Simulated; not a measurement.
# What HF and r²SCAN cost for CH3BSi

CH3BSi (SMILES B=[C][SiH2+]) has 6 atoms, and is taken here with a charge of +1 and with spin multiplicity 2. A run at the r²SCAN-D4/def2-SVP level (61 basis functions) needed 2.5 s, on 1 thread of an Arm Neoverse V1. Every run below took under ten seconds.

Neighbour distances: Si–C 1.79 Å, B–C 1.38 Å, Si–H 1.46 Å, B–H 1.14 Å. Single points, computed with an electronic-structure code. Settings: unrestricted. Each one ran with 1 thread of an Arm Neoverse V1.

| Method | Basis | Energy (hartree) | Wall time | Notes |
| --- | --- | --- | --- | --- |
| r²SCAN-D4 | def2-SVP (61 functions) | −353.61256 | 2.5 s | no search from other starts |
| HF | STO-3G (22 functions) | −348.79292 | 0.24 s |  |

No ratio is drawn from the two times, since the runs differ in settings.

The r²SCAN-D4/def2-SVP run was launched with `dft run input.yaml --threads 1 --pin off --max-ram 2610MiB --events-out events.jsonl --progress --plain --runs-dir runs`.

Times are wall-clock times, each measured once on a host shared with other jobs, which makes it rough. The times of the program are those of a development build of December 2026. Unless noted, its times include a search for a lower state from other starts. Results belong to these settings; their convergence is not shown here.
